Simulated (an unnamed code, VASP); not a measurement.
# What r²SCAN cost for Na3TaSe4

The system is a crystal of composition Na3TaSe4. A relaxation of cell and atoms at the r²SCAN+rVV10 level (8 atoms, 4×4×4 k mesh) took 20 min in VASP, with 1 MPI rank on an Intel Xeon.

Starting cell: 8 atoms, space group Pm-3m, edges of 5.452 Å, angles of 90°, 20.26 Å³ per atom. Relaxation of cell and atoms, run with VASP 6.6.1. Settings: plane waves to 550 eV with PAW (Na_pv, Se, Ta_pv); a 4×4×4 k mesh; no spin polarisation. r²SCAN+rVV10 took 20 min with 1 MPI rank on an Intel Xeon. Result: relaxed volume 20.39 Å³/atom, no gap.

The time of r²SCAN+rVV10 includes a first relaxation with PBE, which took 4.6 min.

Starting cell: 8 atoms, space group P1, edges of 5.474, 5.509 and 5.491 Å, angles of 90.7°, 89.9° and 90.6°, 20.70 Å³ per atom. Relaxation of cell and atoms, run with the unnamed code. Further output: fields on a grid. Settings: plane waves to 420 eV with PAW; a 4×4×4 k mesh; no spin polarisation; PBEsol. Result: relaxed volume 25.09 Å³/atom, gap 1.53 eV.

Each step of the r²SCAN+rVV10 run was launched with `mpirun -np 1 vasp_std > vasp.out`.

Each time is the wall time of a single run on a shared host, where other jobs can slow it. Gaps are read on the k mesh, which can miss the band edges. Results belong to these settings; their convergence is not shown here.
